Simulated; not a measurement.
# How long does CCSD(T) take for CH3LiO?

CH3LiO (SMILES [LiH-][O+]=C) has 6 atoms, and is taken here as neutral and with spin multiplicity 1. A run at the CCSD(T)/def2-TZVPP level (123 basis functions) finished in 25 s, on 1 thread of an AMD EPYC (Zen 3). Every run below took under a minute.

Neighbour distances: C–O 1.20 Å, Li–O 1.83 Å, C–H 1.10 Å, Li–H 1.40 Å. Single points, computed with an electronic-structure code. Hardware for each run: 1 thread of an AMD EPYC (Zen 3).
- r²SCAN-D4 (def2-SVP, 52 functions; no search from other starts): 3.6 s; energy −122.42802 hartree
- HF (STO-3G, 18 functions): 0.43 s; energy −120.27954 hartree

No cost ratio is given, since the runs differ in settings. A busy host probably lengthened the run of r²SCAN-D4/def2-SVP.

Another geometry was used too. Neighbour distances: C–O 1.21 Å, Li–O 1.93 Å, C–H 1.11 Å, Li–H 1.63 Å. Single point, run with an electronic-structure code. Settings: def2-TZVPP (123 functions). CCSD(T) (2 frozen orbitals) took 25 s on 1 thread of an AMD EPYC (Zen 3). Result: energy −122.42108 hartree, correlation energy −0.48968 hartree.

The CCSD(T)/def2-TZVPP run was launched with `dft run input.yaml --threads 1 --pin off --max-ram 2610MiB --events-out events.jsonl --progress --plain --runs-dir runs`.

Each time is the wall time of a single run on a host shared with other jobs, which makes it rough. The times of the program are those of a development build of December 2026. Unless noted, its times include a search for a lower state from other starts. The results hold for the settings shown, and need not be converged.
